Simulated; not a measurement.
# Timings for C4H8FN: HF and r²SCAN

C4H8FN (SMILES FCC1CNC1) has 14 atoms, and is taken here as neutral and with spin multiplicity 1. A run at the r²SCAN-D4/def2-SVP level (124 basis functions) needed 1.9 s, on 2 threads of an Intel Xeon at 2.7 GHz.

Neighbour distances include: C–F 1.37 Å, C–N 1.47 Å, C–C 1.52 to 1.54 Å, N–H 1.01 Å. Single points, computed with an electronic-structure code. Hardware for each run: 2 threads of an Intel Xeon at 2.7 GHz.
- r²SCAN-D4 (def2-SVP, 124 functions; no search from other starts): 1.9 s; energy −311.38115 hartree
- HF (STO-3G, 38 functions): 0.31 s; energy −306.03186 hartree

No ratio is drawn from the two times, since the runs differ in settings.

The r²SCAN-D4/def2-SVP run was launched with `dft run input.yaml --threads 2 --pin off --max-ram 4350MiB --events-out events.jsonl --progress --plain --runs-dir runs`.

Times are wall-clock times, each measured once on a host shared with other jobs, which makes it rough. The program was a development build of December 2026, and later builds may differ in speed. Unless noted, its times include a search for a lower state from other starts. Results belong to these settings; their convergence is not shown here.
